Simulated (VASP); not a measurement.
# Timings for NaAgCl2: PBEsol and HSE06

The system is an interface cell of composition NaAgCl2. A run at the HSE06 level (4 atoms, 4×4×2 k mesh) needed 7.2 min in VASP, with 1 MPI rank on an AMD EPYC (Zen 5). Every run below took under ten minutes.

Cell: 4 atoms, edges of 3.852, 3.852 and 5.538 Å, angles of 90°. Single points with forces and stress, computed with VASP 6.6.1. Settings: plane waves to 400 eV with PAW (Ag, Cl, Na_pv); no spin polarisation. Each one ran with 1 MPI rank on an AMD EPYC (Zen 5).

| Method | k mesh | Gap (eV) | Wall time | Notes |
| --- | --- | --- | --- | --- |
| PBEsol | 6×6×4 | 1.19 | 25 s |  |
| HSE06 | 4×4×2 | 2.86 | 7.2 min | also fields on a grid |

No ratio is drawn from the two times, since the runs differ in settings. The time of HSE06 includes a first step with PBE, which took 12 s.

Each step of the HSE06 run was launched with `mpirun -np 1 vasp_std > vasp.out`.

Each time is the wall time of a single run on a host shared with other jobs, which makes it rough. Gaps lie between the cell's highest filled and lowest empty level on the k mesh. The results hold for the settings shown, and need not be converged.
